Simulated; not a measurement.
# Pd20: results and run times by method

Pd20 has 20 atoms, and is taken here as neutral and with spin multiplicity 1. A run at the MP2/def2-SVP level (620 basis functions) needed 3.1 min, on one NVIDIA H100 GPU and 4 threads of an AMD EPYC 7R13 (Zen 3), building on an earlier run. Every run below took under five minutes.

Neighbour distances: Pd–Pd 2.56 to 2.85 Å. Single points, run with an electronic-structure code. Settings: no search from other starts; core potential; started from an earlier run. Each one ran with one NVIDIA H100 GPU and 4 threads of an AMD EPYC 7R13 (Zen 3).
- PBE-D4 (def2-TZVP, 800 functions; density fitting; also forces): 23 s; energy −2559.62656 hartree, HOMO–LUMO gap 0.01 eV
- r²SCAN-D4 (def2-TZVP, 800 functions; density fitting): 28 s; energy −2559.98965 hartree, HOMO–LUMO gap 0.03 eV
- HF (def2-TZVP, 800 functions; density fitting): 53 s; energy −2540.32417 hartree, HOMO–LUMO gap 5.33 eV
- PBE0-D4 (def2-TZVP, 800 functions; density fitting): 42 s; energy −2558.60177 hartree, HOMO–LUMO gap 1.18 eV
- MP2 (def2-SVP, 620 functions; no frozen orbitals): 3.1 min; energy −2548.07386 hartree, correlation energy −8.34857 hartree

No ratio to PBE-D4/def2-TZVP is drawn for r²SCAN-D4/def2-TZVP, PBE0-D4/def2-TZVP or MP2/def2-SVP, since the runs differ in settings.

The MP2/def2-SVP run was launched with `dft run in.yaml --threads 4 --pin off --events-out ev --progress --plain --max-ram 66560MiB --backend cuda --devices 0, --max-vram 37GiB`.

Times are wall-clock times, each measured once on a host shared with other jobs, which makes it rough. Other jobs may have used the GPU too. The times of the program are those of a development build of December 2026. Results belong to these settings; their convergence is not shown here.
